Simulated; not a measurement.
# How long does CCSD(T) take for CH4AlClOSi?

CH4AlClOSi (SMILES [AlH2][CH]1O[SiH]1Cl) has 9 atoms, and is taken here as neutral and with spin multiplicity 1. A run at the CCSD(T)/def2-TZVPP level (244 basis functions) needed 1.9 min, on 4 threads of an Arm Neoverse V1. Every run below took under five minutes.

Neighbour distances include: Si–Cl 2.03 Å, Si–O 1.63 Å, Si–C 1.81 Å, Al–C 1.94 Å. Single points, computed with an electronic-structure code. Each run used 4 threads of an Arm Neoverse V1.

| Method | Basis | Energy (hartree) | Correlation energy (hartree) | HOMO–LUMO gap (eV) | Dipole (D) | Wall time | Notes |
| --- | --- | --- | --- | --- | --- | --- | --- |
| LDA | def2-TZVPP (244 functions) | −1103.34515 | – | 3.69 | – | 1.4 s |  |
| BLYP-D4 | def2-TZVPP (244 functions) | −1107.93997 | – | 3.76 | – | 2.4 s |  |
| B97M-V | def2-TZVPP (244 functions) | −1107.69082 | – | 4.25 | – | 10 s |  |
| r²SCAN-D4 | def2-TZVPP (244 functions) | −1107.81414 | – | 4.34 | 1.20 | 6.0 s | also forces |
| HSE06-D4 | def2-TZVPP (244 functions) | −1107.41702 | – | 5.08 | – | 3.8 s |  |
| LC-ωPBE | def2-TZVPP (244 functions) | −1107.57912 | – | 10.54 | – | 3.0 s |  |
| PBE0-D4 | def2-TZVPP (244 functions) | −1107.44326 | – | 5.84 | – | 3.6 s |  |
| B2PLYP | def2-TZVPP (244 functions) | −1107.50387 | – | – | – | 6.5 s | 17 frozen orbitals |
| MP2 | def2-QZVPP (444 functions) | −1106.38618 | −0.84685 | – | – | 20 s | 17 frozen orbitals |
| RPA@PBE | def2-TZVPP (244 functions) | −1106.74365 | −1.30698 | – | – | 5.0 s | 17 frozen orbitals |
| CCSD(T) | def2-TZVPP (244 functions) | −1106.36687 | −0.86218 | – | – | 1.9 min | 17 frozen orbitals |

With matching settings and hardware, B2PLYP/def2-TZVPP took about 4.5 times as long as LDA/def2-TZVPP, RPA@PBE/def2-TZVPP about 3.5 times and CCSD(T)/def2-TZVPP about 78 times. No ratio to LDA/def2-TZVPP is drawn for r²SCAN-D4/def2-TZVPP or MP2/def2-QZVPP, since the runs differ in settings.

The CCSD(T)/def2-TZVPP run was launched with `dft run in.yaml --threads 4 --pin off --events-out ev --progress --plain --max-ram 10444MiB`.

Times are wall-clock times, each measured once on a host shared with other jobs, which makes it rough. The program was a development build of December 2026, and later builds may differ in speed. Unless noted, its times include a search for a lower state from other starts. Results belong to these settings; their convergence is not shown here.
